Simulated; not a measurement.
# CCrO: results and run times by method

CCrO has 3 atoms, and is taken here with a charge of +1 and with spin multiplicity 4, which need not be its ground state. A geometry optimisation at the PBE0/def2-TZVP level (107 basis functions) needed 2.1 min, on 16 threads of an AMD EPYC 7R43 (Zen 3). Every run below took under five minutes.

Neighbour distances at the start: Cr–C 1.97 Å, C–O 1.18 Å. Geometry optimisations, run with an electronic-structure code. Settings: unrestricted.

| Method | Basis | Energy (hartree) | Wall time | Hardware |
| --- | --- | --- | --- | --- |
| PBE | def2-SVP (59 functions) | −1156.89029 | 33 s | 16 threads, Intel Xeon at 2.5 GHz (Skylake/Cascade Lake) |
| PBE0 | def2-TZVP (107 functions) | −1157.18087 | 2.1 min | 16 threads, AMD EPYC 7R43 (Zen 3) |

No cost ratio is given, since the runs differ in hardware and settings. ⟨S²⟩ of the unrestricted determinant reaches 4.66, against 3.75 for a pure spin state.

The PBE0/def2-TZVP run was launched with `dft run input.yaml --threads 16 --pin off --max-ram 49152MiB --backend cpu --events-out ev --progress --plain --runs-dir out`.

Each time is the wall time of a single run on a shared host, where other jobs can slow it. The times of the program are those of a development build of December 2026. Unless noted, its times include a search for a lower state from other starts. Results belong to these settings; their convergence is not shown here.
